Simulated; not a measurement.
# What HF and r²SCAN cost for CH3ClSi2

CH3ClSi2 (SMILES C=[SiH][Si]Cl) has 7 atoms, and is taken here as neutral and with spin multiplicity 1. A run at the r²SCAN-D4/def2-SVP level (83 basis functions) finished in 1.5 s, on 2 threads of an Arm Neoverse V2.

Neighbour distances include: Si–Cl 2.09 Å, Si–Si 2.27 Å, Si–C 1.77 Å, Si–H 1.49 Å. Single points, computed with an electronic-structure code. Each run used 2 threads of an Arm Neoverse V2.
- r²SCAN-D4 (def2-SVP, 83 functions; no search from other starts): 1.5 s; energy −1078.57196 hartree
- HF (STO-3G, 35 functions): 0.12 s; energy −1064.84180 hartree

No ratio is drawn from the two times, since the runs differ in settings.

The r²SCAN-D4/def2-SVP run was launched with `dft run input.yaml --threads 2 --pin off --max-ram 4350MiB --events-out events.jsonl --progress --plain --runs-dir runs`.

Times are wall-clock times, each measured once on a shared host, where other jobs can slow it. The program was a development build of December 2026, and later builds may differ in speed. Unless noted, its times include a search for a lower state from other starts. Results belong to these settings; their convergence is not shown here.
